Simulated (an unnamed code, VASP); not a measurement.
# RuAs2: results and run times by method

The system is a crystal of composition RuAs2. A relaxation of cell and atoms at the r²SCAN+rVV10 level (3 atoms, 12×12×4 k mesh) finished in 64 min in VASP, with 1 MPI rank on an AMD EPYC (Zen 5).

Starting cell: 3 atoms, space group P-6m2, edges of 3.053, 3.053 and 7.903 Å, angles of 90°, 90° and 120°, 21.26 Å³ per atom. Relaxation of cell and atoms, computed with VASP 6.6.1. Settings: plane waves to 550 eV with PAW (As, Ru_pv); a 12×12×4 k mesh; no spin polarisation. r²SCAN+rVV10 took 64 min with 1 MPI rank on an AMD EPYC (Zen 5). Result: relaxed volume 20.67 Å³/atom, gap 0.25 eV.

The time of r²SCAN+rVV10 includes a first relaxation with PBE, which took 19 min.

Starting cell: 3 atoms, space group P-6m2, edges of 2.281, 2.281 and 11.230 Å, angles of 90°, 90° and 120°, 16.87 Å³ per atom. Relaxation of cell and atoms, run with the unnamed code. Settings: plane waves to 420 eV with PAW; a 9×9×2 k mesh; no spin polarisation; PBEsol. Result: relaxed volume 21.26 Å³/atom, gap 0.40 eV.

Each step of the r²SCAN+rVV10 run was launched with `mpirun -np 1 vasp_std > vasp.out`.

Each time is the wall time of a single run on a host shared with other jobs, which makes it rough. The unnamed code was a development build of December 2026. Gaps are read on the k mesh, which can miss the band edges. Results belong to these settings; their convergence is not shown here.
